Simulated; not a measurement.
C2H8BeGe: results and run times by method

C2H8BeGe (SMILES C[CH2][BeH-][GeH2+]) has 12 atoms, and is taken here as neutral and with spin multiplicity 1. A run at the r²SCAN-D4/def2-SVP level (109 basis functions) needed 2.2 s, on 2 threads of an Arm Neoverse V1. Every run below took under ten seconds.

Neighbour distances include: Be–Ge 2.18 Å, C–C 1.53 Å, Be–C 1.78 Å, Ge–H 1.57 Å. Single points, computed with an electronic-structure code. Each one ran with 2 threads of an Arm Neoverse V1.

Method     Basis                     Energy (hartree)  Wall time  Notes
r²SCAN-D4  def2-SVP (109 functions)  −2172.30535       2.2 s      no search from other starts
HF         STO-3G (41 functions)     −2145.59473       0.20 s

No cost ratio is given, since the runs differ in settings.

The r²SCAN-D4/def2-SVP run was launched with:
    dft run input.yaml --threads 2 --pin off --max-ram 4350MiB --events-out events.jsonl --progress --plain --runs-dir runs

Each time is the wall time of a single run on a shared host, where other jobs can slow it. The program was a development build of December 2026, and later builds may differ in speed. Unless noted, its times include a search for a lower state from other starts. The results hold for the settings shown, and need not be converged.
